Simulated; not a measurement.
# Timings for ZrNH6O2Cl: HF and B3LYP

ZrNH6O2Cl has 11 atoms, and is taken here as neutral and with spin multiplicity 1. A geometry optimisation at the B3LYP-D4/def2-SVP level (121 basis functions) took 64 s, on 4 threads of an Arm Neoverse V2. Every run below took under five minutes.

Neighbour distances at the start include: Zr–O 1.93 Å, Zr–N 2.03 Å, Zr–H 1.86 Å, Cl–H 1.34 Å. No bond of normal length joins ZrNH5O2 and HCl, which come within 1.85 Å. Geometry optimisation, computed with an electronic-structure code. Settings: def2-SVP (121 functions); core potential. B3LYP-D4 took 64 s on 4 threads of an Arm Neoverse V2. Result: energy −716.03318 hartree, dipole 3.58 D.

Neighbour distances at the start include: Zr–O 1.92 to 1.93 Å, Zr–N 2.04 Å, Zr–H 1.86 Å, Cl–H 1.33 Å. No bond of normal length joins ZrNH5O2 and HCl, which come within 1.86 Å. Geometry optimisation, run with an electronic-structure code. Settings: def2-SVP (121 functions); core potential. HF took 22 s on 2 threads of an Arm Neoverse V1. Result: energy −713.55423 hartree, dipole 3.09 D.

The B3LYP-D4 run was launched with `dft run input.yaml --threads 4 --pin off --max-ram 5120MiB --backend cpu --events-out ev --progress --plain --runs-dir out`.

Each time is the wall time of a single run on a shared host, where other jobs can slow it. The times of the program are those of a development build of December 2026. Unless noted, its times include a search for a lower state from other starts. The results hold for the settings shown, and need not be converged.
